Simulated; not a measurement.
# What PBE and r²SCAN cost for W3Pt

The system is a crystal of composition W3Pt. A relaxation of cell and atoms at the r²SCAN level (4 atoms, 12×12×12 k mesh) took 1.8 min, on 1 thread of an Arm Neoverse V2. Every run below took under five minutes.

Starting cell: 4 atoms, space group Pm-3m, edges of 3.954 Å, angles of 90°, 15.45 Å³ per atom. Relaxations of cell and atoms, run with an electronic-structure code. Settings: no spin polarisation.
- PBE (plane waves to 420 eV with PAW; 4×4×4 mesh): 9.8 s on 1 thread of an Arm Neoverse V1; relaxed volume 15.83 Å³/atom, no gap
- r²SCAN (plane waves to 500 eV with PAW; 12×12×12 mesh): 1.8 min on 1 thread of an Arm Neoverse V2; relaxed volume 15.58 Å³/atom, no gap

No ratio is drawn from the two times, since the runs differ in hardware and settings.

The r²SCAN run was launched with `dft run input.yaml --threads 1 --pin off --max-ram 2560MiB --backend cpu --events-out ev --progress --plain --runs-dir out`.

Times are wall-clock times, each measured once on a host shared with other jobs, which makes it rough. The times of the program are those of a development build of December 2026. Results belong to these settings; their convergence is not shown here.
